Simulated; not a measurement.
# What PBE and r²SCAN cost for B2N

The system is a periodic cell of composition B2N. A run at the r²SCAN level (12 atoms, 12×6×4 k mesh) needed 3.3 min, on 1 thread of an AMD EPYC 9R45 (Zen 5). Every run below took under five minutes.

Cell: 12 atoms, space group P1, edges of 2.484, 7.128 and 7.753 Å, angles of 83.6°, 87° and 80°, 11.19 Å³ per atom. Single points with forces, stress, bands on a path, DOS, populations and fields on a grid, run with an electronic-structure code. Settings: a 12×6×4 k mesh; no spin polarisation. Each one ran with 1 thread of an AMD EPYC 9R45 (Zen 5).
- PBE (plane waves to 420 eV with PAW): 2.0 min; no gap, pressure 0.0 GPa, largest force 0.008 eV/Å
- r²SCAN (plane waves to 500 eV with PAW): 3.3 min; no gap, pressure −2.1 GPa, largest force 0.237 eV/Å

No cost ratio is given, since the runs differ in settings.

The r²SCAN run was launched with `dft run input.yaml --threads 1 --pin off --max-ram 2560MiB --backend cpu --events-out ev --progress --plain --runs-dir out`.

Times are wall-clock times, each measured once on a host shared with other jobs, which makes it rough. The program was a development build of December 2026, and later builds may differ in speed. Results belong to these settings; their convergence is not shown here.
